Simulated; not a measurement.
# Timings for C4H7FSi: r²SCAN, CCSD(T) and more

C4H7FSi (SMILES C#CC[SiH](C)F) has 13 atoms, and is taken here as neutral and with spin multiplicity 1. A run at the CCSD(T)/def2-SVP level (123 basis functions) finished in 16 s, on 2 threads of an Intel Xeon Platinum 8259CL (Cascade Lake). Every run below took under a minute.

Neighbour distances include: Si–F 1.63 Å, Si–C 1.86 to 1.89 Å, C–C 1.22 to 1.45 Å, Si–H 1.49 Å. Single points, run with an electronic-structure code. Each run used 2 threads of an Intel Xeon Platinum 8259CL (Cascade Lake).

| Method | Basis | Energy (hartree) | Correlation energy (hartree) | Wall time | Notes |
| --- | --- | --- | --- | --- | --- |
| MP2 | def2-TZVPP (295 functions) | −545.07980 | −1.02190 | 9.9 s | 10 frozen orbitals |
| CCSD(T) | def2-SVP (123 functions) | −544.54429 | −0.89584 | 16 s | 10 frozen orbitals |

No cost ratio is given, since the runs differ in settings.

Another geometry was used too. Neighbour distances include: Si–F 1.62 Å, Si–C 1.89 to 1.91 Å, C–C 1.20 to 1.44 Å, Si–H 1.46 Å. Single point, run with an electronic-structure code. Settings: def2-SVP (123 functions); no search from other starts. r²SCAN-D4 took 2.3 s on 2 threads of an Intel Xeon Platinum 8259CL (Cascade Lake). Result: energy −545.52521 hartree, HOMO–LUMO gap 6.82 eV.

The CCSD(T)/def2-SVP run was launched with `dft run input.yaml --threads 2 --pin off --max-ram 5220MiB --events-out events.jsonl --progress --plain --runs-dir runs`.

Each time is the wall time of a single run on a shared host, where other jobs can slow it. The program was a development build of December 2026, and later builds may differ in speed. Unless noted, its times include a search for a lower state from other starts. The results hold for the settings shown, and need not be converged.
